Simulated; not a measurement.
# Timings for C2W2: PBE, PBE0 and more

C2W2 has 4 atoms, and is taken here with a charge of +1 and with spin multiplicity 2. A run at the PBE0-D4/def2-TZVP level (142 basis functions) took 4.7 s, on 4 threads of an Arm Neoverse V1, building on an earlier run.

Neighbour distances: W–W 2.57 Å, W–C 1.86 Å. Single points, run with an electronic-structure code. Settings: def2-TZVP (142 functions); unrestricted; no search from other starts; core potential; started from an earlier run. Hardware for each run: 4 threads of an Arm Neoverse V1.
- PBE-D4: 3.1 s; energy −209.98086 hartree
- r²SCAN-D4: 16 s; energy −210.00622 hartree
- PBE0-D4: 4.7 s; energy −209.85602 hartree

No ratio to PBE-D4 is drawn for r²SCAN-D4 or PBE0-D4, because of a start from an earlier run. ⟨S²⟩ of the unrestricted determinant reaches 1.67, against 0.75 for a pure spin state.

The PBE0-D4 run was launched with `dft run in.yaml --threads 4 --pin off --events-out ev --progress --plain --max-ram 3916MiB`.

Each time is the wall time of a single run on a host shared with other jobs, which makes it rough. The times of the program are those of a development build of December 2026. The results hold for the settings shown, and need not be converged.
